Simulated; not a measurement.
What PBE and r²SCAN cost for W4Mo

The system is a crystal of composition W4Mo. A run at the r²SCAN level (5 atoms, 14×14×14 k mesh) finished in 90 s, on 1 thread of an AMD EPYC 7R43 (Zen 3). Every run below took under five minutes.

Cell: 5 atoms, space group I4/mmm, edges of 8.265 Å, angles of 157.8°, 157.8° and 31.5°, 16.06 Å³ per atom. Single points with forces and stress, computed with an electronic-structure code. Settings: a 14×14×14 k mesh; no spin polarisation. Each run used 1 thread of an AMD EPYC 7R43 (Zen 3).

Method  Basis        Gap (eV)  Pressure (GPa)  Largest force (eV/Å)  Wall time  Notes
PBE     PAW, 420 eV  none      0.0             0.003                 3.4 min    also bands on a path, DOS, Bader charges and populations
r²SCAN  PAW, 500 eV  none      −3.9            0.037                 90 s

No cost ratio is given, since the runs differ in settings.

The r²SCAN run was launched with:
    dft run input.yaml --threads 1 --pin off --max-ram 2560MiB --backend cpu --events-out ev --progress --plain --runs-dir out

Each time is the wall time of a single run on a shared host, where other jobs can slow it. The program was a development build of December 2026, and later builds may differ in speed. The results hold for the settings shown, and need not be converged.
